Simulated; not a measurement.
Timings for BaFe2S3: PBEsol and r²SCAN

The system is a crystal of composition BaFe2S3. A run at the r²SCAN level (12 atoms, 6×6×8 k mesh) finished in 59 s, on 4 threads of an Intel Xeon at 2.7 GHz.

Cell: 12 atoms, space group Cmcm, edges of 6.707, 6.707 and 5.092 Å, angles of 90°, 90° and 100.7°, 18.76 Å³ per atom. Single points with forces, stress and bands on a path, computed with an electronic-structure code. Settings: a 6×6×8 k mesh; no spin polarisation. Each one ran with 4 threads of an Intel Xeon at 2.7 GHz.

Method  Basis        Gap (eV)  Pressure (GPa)  Largest force (eV/Å)  Wall time
PBEsol  PAW, 420 eV  none      0.0             0.005                 38 s
r²SCAN  PAW, 500 eV  none      3.2             0.131                 59 s

No cost ratio is given, since the runs differ in settings.

The r²SCAN run was launched with:
    dft run input.yaml --threads 4 --pin off --max-ram 10240MiB --backend cpu --events-out ev --progress --plain --runs-dir out

Each time is the wall time of a single run on a host shared with other jobs, which makes it rough. The times of the program are those of a development build of December 2026. The results hold for the settings shown, and need not be converged.
